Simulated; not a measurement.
# Ga2NH3ClF at 4 levels of theory: results, times and hardware

Ga2NH3ClF has 8 atoms, and is taken here as neutral and with spin multiplicity 1. A run at the CCSD(T)/def2-SVP level (125 basis functions) took 12 s, on 2 threads of an Intel Xeon 6975P-C (Granite Rapids).

Neighbour distances include: Ga–Cl 2.20 Å, Ga–F 1.93 to 2.05 Å, Ga–N 1.98 to 2.23 Å, Ga–H 1.56 Å. Single points, computed with an electronic-structure code. Hardware for each run: 2 threads of an Intel Xeon 6975P-C (Granite Rapids).
- PBE0 (def2-TZVPD, 258 functions; also forces): 9.3 s; energy −4465.74850 hartree, HOMO–LUMO gap 5.43 eV, dipole 4.38 D
- MP2 (def2-TZVPP, 242 functions; 25 frozen orbitals): 6.0 s; energy −4462.98961 hartree, correlation energy −1.09533 hartree
- CCSD(T) (def2-SVP, 125 functions; 25 frozen orbitals): 12 s; energy −4461.99395 hartree, correlation energy −0.94344 hartree

No ratio to PBE0/def2-TZVPD is drawn for MP2/def2-TZVPP or CCSD(T)/def2-SVP, since the runs differ in settings.

Another geometry was used too. Neighbour distances include: Ga–Cl 2.07 Å, Ga–F 2.01 to 2.15 Å, Ga–N 1.99 to 2.36 Å, Ga–H 1.53 Å. Single point, computed with an electronic-structure code. Settings: def2-SVP (125 functions); no search from other starts. r²SCAN-D4 took 1.4 s on 2 threads of an Intel Xeon 6975P-C (Granite Rapids). Result: energy −4465.60303 hartree, HOMO–LUMO gap 4.11 eV.

The CCSD(T)/def2-SVP run was launched with `dft run input.yaml --threads 2 --pin off --max-ram 4350MiB --events-out events.jsonl --progress --plain --runs-dir runs`.

Each time is the wall time of a single run on a host shared with other jobs, which makes it rough. The times of the program are those of a development build of December 2026. Unless noted, its times include a search for a lower state from other starts. Results belong to these settings; their convergence is not shown here.
